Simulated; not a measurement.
How long does MP2 take for MoCu12?

MoCu12 has 13 atoms, and is taken here as neutral and with spin multiplicity 1. A run at the MP2/def2-SVP level (403 basis functions) took 25 s, on one NVIDIA H100 GPU and 2 threads of an AMD EPYC 7R13 (Zen 3), building on an earlier run.

Neighbour distances: Mo–Cu 2.46 to 2.57 Å, Cu–Cu 2.35 to 2.75 Å. Single points, run with an electronic-structure code. Settings: no search from other starts; core potential; started from an earlier run. Each run used one NVIDIA H100 GPU and 2 threads of an AMD EPYC 7R13 (Zen 3).

Method     Basis                      Energy (hartree)  Correlation energy (hartree)  HOMO–LUMO gap (eV)  Dipole (D)  Wall time  Notes
PBE-D4     def2-TZVP (580 functions)  −19752.15637      –                             –                   0.93        9.5 s      density fitting; also forces
revPBE-D4  def2-TZVP (580 functions)  −19753.90295      –                             –                   –           6.0 s      density fitting
r²SCAN-D4  def2-TZVP (580 functions)  −19754.84484      –                             0.11                –           11 s       density fitting
PBE0-D4    def2-TZVP (580 functions)  −19751.91369      –                             1.31                –           16 s       density fitting
MP2        def2-SVP (403 functions)   −19736.42858      −4.58111                      –                   –           25 s       108 frozen orbitals

No ratio to PBE-D4/def2-TZVP is drawn for r²SCAN-D4/def2-TZVP, PBE0-D4/def2-TZVP or MP2/def2-SVP, since the runs differ in settings.

The MP2/def2-SVP run was launched with:
    dft run in.yaml --threads 2 --pin off --events-out ev --progress --plain --max-ram 31744MiB --backend cuda --devices 0, --max-vram 18GiB

Each time is the wall time of a single run on a host shared with other jobs, which makes it rough. Other jobs may have used the GPU too. The times of the program are those of a development build of December 2026. The results hold for the settings shown, and need not be converged.
